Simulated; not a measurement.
# What PBE and PBE0 cost for As4O7

As4O7 has 11 atoms, and is taken here as neutral and with spin multiplicity 3, which need not be its ground state. A run at the PBE0-D4/def2-SVP level (226 basis functions) took 43 s, on 4 threads of an Arm Neoverse V1.

Neighbour distances: As–O 1.66 to 2.23 Å. Single points, computed with an electronic-structure code. Settings: def2-SVP (226 functions); unrestricted; no search from other starts. Each one ran with 4 threads of an Arm Neoverse V1.

| Method | Energy (hartree) | Wall time | Notes |
| --- | --- | --- | --- |
| PBE-D4 | −9466.78661 | 32 s | started from an earlier run |
| PBE0-D4 | −9466.96384 | 43 s |  |

No cost ratio is given, since the runs differ in settings.

The PBE0-D4 run was launched with `dft run in.yaml --threads 4 --pin off --events-out ev --progress --plain --max-ram 6963MiB`.

Each time is the wall time of a single run on a shared host, where other jobs can slow it. The times of the program are those of a development build of December 2026. The results hold for the settings shown, and need not be converged.
